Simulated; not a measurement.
# C4H7GaO2 at 2 levels of theory: results, times and hardware

C4H7GaO2 has 14 atoms, and is taken here as neutral and with spin multiplicity 1. A run at the CCSD(T)/def2-SVP level (151 basis functions) needed 2.1 min, on 2 threads of an Intel Xeon at 2.5 GHz (Skylake/Cascade Lake).

Neighbour distances include: Ga–O 2.18 Å, Ga–C 2.02 to 2.43 Å, C–O 1.21 to 1.24 Å, C–C 1.47 Å. Single points, computed with an electronic-structure code. Each run used 2 threads of an Intel Xeon at 2.5 GHz (Skylake/Cascade Lake).

| Method | Basis | Energy (hartree) | Correlation energy (hartree) | Wall time | Notes |
| --- | --- | --- | --- | --- | --- |
| MP2 | def2-TZVPP (332 functions) | −2229.97545 | −1.34943 | 43 s | 15 frozen orbitals |
| CCSD(T) | def2-SVP (151 functions) | −2229.21506 | −1.19410 | 2.1 min | 15 frozen orbitals |

No cost ratio is given, since the runs differ in settings.

The CCSD(T)/def2-SVP run was launched with `dft run input.yaml --threads 2 --pin off --max-ram 5220MiB --events-out events.jsonl --progress --plain --runs-dir runs`.

Times are wall-clock times, each measured once on a host shared with other jobs, which makes it rough. The times of the program are those of a development build of December 2026. Unless noted, its times include a search for a lower state from other starts. Results belong to these settings; their convergence is not shown here.
